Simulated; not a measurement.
# CuSi15C16: results and run times by method

The system is a supercell of composition CuSi15C16. A run at the HSE06 level (32 atoms, 1×1×1 shifted k mesh) needed 12 s, on 8 threads of an AMD EPYC 9R45 (Zen 5), building on an earlier run. Every run below took under a minute.

Cell: 32 atoms, edges of 7.586 Å, angles of 109.5°, 10.50 Å³ per atom. Single points with forces, run with an electronic-structure code. Settings: a 1×1×1 shifted k mesh; spin-polarised; total moment held. Each one ran with 8 threads of an AMD EPYC 9R45 (Zen 5).

| Method | Basis | Gap (eV) | Largest force (eV/Å) | Net moment (μB) | Wall time | Notes |
| --- | --- | --- | --- | --- | --- | --- |
| LDA | PAW (an earlier set), 420 eV | 0.19 | 0.132 | 1.00 | 1.8 s |  |
| PBE | PAW (an earlier set), 550 eV | 0.32 | 0.005 | 1.00 | 2.2 s |  |
| r²SCAN | PAW (an earlier set), 500 eV | 0.59 | 0.088 | 1.00 | 3.4 s |  |
| HSE06 | PAW (an earlier set), 420 eV | – | 0.249 | – | 12 s | started from an earlier run; also populations, field gradients and analysis of states |

No ratio to PBE is drawn for r²SCAN or HSE06, since the runs differ in settings. At one k point in this cell, the results of HSE06 may be off.

The HSE06 run was launched with `dft run input.yaml --threads 8 --pin off --max-ram 18841MiB --backend cpu --events-out ev --progress --plain --runs-dir out`.

Times are wall-clock times, each measured once on a shared host, where other jobs can slow it. The times of the program are those of a development build of December 2026. With spin, its times can include a search for a lower state. Gaps lie between the cell's highest filled and lowest empty level on the k mesh. The 1×1×1 mesh is coarse, and a denser one would cost more. The results hold for the settings shown, and need not be converged.
